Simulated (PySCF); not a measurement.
What OPBE and PBE0 cost for C7H10S

C7H10S (SMILES C=CC1C=CSCC1) has 18 atoms, and is taken here as neutral and with spin multiplicity 1. An NMR calculation at the PBE0/pcSseg-1 level (193 basis functions) took 18 s in PySCF, on 1 thread of an Arm Neoverse V2. Every run below took under a minute.

Neighbour distances: C–S 1.75 to 1.82 Å, C–C 1.32 to 1.54 Å, C–H 1.08 to 1.10 Å. NMR calculations, computed with PySCF 2.14.0 (with in-house routines). Settings: density fitting. Each run used 1 thread of an Arm Neoverse V2.

Method  Basis                     Mean C shielding (ppm)  Mean H shielding (ppm)  HOMO–LUMO gap (eV)  Wall time  Notes
OPBE    pcSseg-1 (193 functions)  101.9                   27.37                   4.34                24 s       continuum solvent, chloroform; also field gradients and a triplet excitation
PBE0    pcSseg-1 (193 functions)  96.9                    27.55                   6.22                18 s       also field gradients
ωB97X   3-21G (96 functions)      134.1                   29.23                   11.10               9.8 s

No ratio to OPBE/pcSseg-1 is drawn for PBE0/pcSseg-1 or ωB97X/3-21G, since the runs differ in settings.

Times are wall-clock times, each measured once on a host shared with other jobs, which makes it rough. The results hold for the settings shown, and need not be converged.
